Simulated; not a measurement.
# As3S3: results and run times by method

As3S3 has 6 atoms, and is taken here with a charge of +1 and with spin multiplicity 1. A run at the PBE0-D4/def2-TZVP level (255 basis functions) took 13 s, on 4 threads of an Arm Neoverse V1. Every run below took under a minute.

Neighbour distances: As–As 2.46 Å, As–S 2.22 to 2.26 Å. Single points, run with an electronic-structure code. Settings: def2-TZVP (255 functions); no search from other starts. Each one ran with 4 threads of an Arm Neoverse V1.
- PBE-D4 (started from an earlier run): 4.5 s; energy −7900.63640 hartree, HOMO–LUMO gap 1.24 eV
- B97M-V (started from an earlier run): 18 s; energy −7900.55434 hartree, HOMO–LUMO gap 1.43 eV
- PBE0-D4: 13 s; energy −7900.88988 hartree, HOMO–LUMO gap 2.72 eV

No ratio to PBE-D4 is drawn for B97M-V or PBE0-D4, because of different settings or a start from an earlier run.

The PBE0-D4 run was launched with `dft run in.yaml --threads 4 --pin off --events-out ev --progress --plain --max-ram 4787MiB`.

Each time is the wall time of a single run on a shared host, where other jobs can slow it. The program was a development build of December 2026, and later builds may differ in speed. Results belong to these settings; their convergence is not shown here.
